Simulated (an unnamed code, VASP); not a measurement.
# Timings for Al6N6: r²SCAN

The system is an interface cell of composition Al6N6. A relaxation of the atoms and part of the cell at the r²SCAN level (12 atoms, 12×12×2 k mesh) took 37 s in the unnamed code, on 4 threads of an Arm Neoverse V1.

Starting cell: 12 atoms, edges of 3.090, 3.090 and 15.136 Å, angles of 90°, 90° and 120°. Relaxation of the atoms and part of the cell, run with the unnamed code. Further output: fields on a grid. Settings: plane waves to 500 eV with PAW (an earlier set); a 12×12×2 k mesh; no spin polarisation. r²SCAN took 37 s on 4 threads of an Arm Neoverse V1. Result: gap 4.45 eV.

Another structure of this composition: 12 atoms, edges of 3.113, 3.113 and 15.204 Å, angles of 90°, 90° and 120°. Single point with forces and stress, computed with VASP 6.6.1. Settings: plane waves to 520 eV with PAW (Al, N); a 12×12×2 k mesh; no spin polarisation; PBE. Result: gap 3.81 eV, largest force 0.009 eV/Å.

The r²SCAN run was launched with `dft run input.yaml --threads 4 --pin off --max-ram 10240MiB --backend cpu --events-out ev --progress --plain --runs-dir out`.

Each time is the wall time of a single run on a shared host, where other jobs can slow it. The times of the unnamed code are those of a development build of December 2026. Gaps lie between the cell's highest filled and lowest empty level on the k mesh. Results belong to these settings; their convergence is not shown here.
